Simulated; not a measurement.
# How long does PBE0 take for AlSiNH4F2?

AlSiNH4F2 has 9 atoms, and is taken here with a charge of −1 and with spin multiplicity 2. A run at the PBE0-D4/def2-TZVPD level (239 basis functions) needed 9.5 s, on 4 threads of an Arm Neoverse V1, building on an earlier run. Every run below took under a minute.

Neighbour distances include: Al–F 1.67 Å, Si–N 1.76 Å, Al–N 1.78 Å, Si–H 1.50 to 1.51 Å. Single points, computed with an electronic-structure code. Settings: def2-TZVPD (239 functions); unrestricted; no search from other starts; started from an earlier run. Each one ran with 4 threads of an Arm Neoverse V1.
- PBE-D4: 4.8 s; energy −788.57965 hartree
- r²SCAN-D4: 12 s; energy −788.95585 hartree
- PBE0-D4: 9.5 s; energy −788.62720 hartree

No ratio to PBE-D4 is drawn for r²SCAN-D4 or PBE0-D4, because of a start from an earlier run. The highest filled level lies above zero in at least one run, where the extra charge is then held only by the finite basis.

The PBE0-D4 run was launched with `dft run in.yaml --threads 4 --pin off --events-out ev --progress --plain --max-ram 3916MiB`.

Each time is the wall time of a single run on a shared host, where other jobs can slow it. The program was a development build of December 2026, and later builds may differ in speed. Results belong to these settings; their convergence is not shown here.
